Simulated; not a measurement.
# The cost of calculations on Ge7P

The system is a crystal of composition Ge7P. A run at the r²SCAN level (8 atoms, 8×8×4 k mesh) needed 41 s, on 1 thread of an Intel Xeon 6975P-C (Granite Rapids). Every run below took under a minute.

Cell: 8 atoms, space group P-4m2, edges of 4.140, 4.140 and 11.035 Å, angles of 90°, 23.65 Å³ per atom. Single points with forces and stress, computed with an electronic-structure code. Settings: no spin polarisation. Hardware for each run: 1 thread of an Intel Xeon 6975P-C (Granite Rapids).
- PBE (plane waves to 420 eV with PAW; 6×6×2 mesh): 9.7 s; no gap, pressure −0.1 GPa, largest force 0.154 eV/Å
- r²SCAN (plane waves to 500 eV with PAW; 8×8×4 mesh): 41 s; no gap, pressure −2.7 GPa, largest force 0.014 eV/Å

No ratio is drawn from the two times, since the runs differ in settings.

The r²SCAN run was launched with `dft run input.yaml --threads 1 --pin off --max-ram 2560MiB --backend cpu --events-out ev --progress --plain --runs-dir out`.

Times are wall-clock times, each measured once on a shared host, where other jobs can slow it. The program was a development build of December 2026, and later builds may differ in speed. Results belong to these settings; their convergence is not shown here.
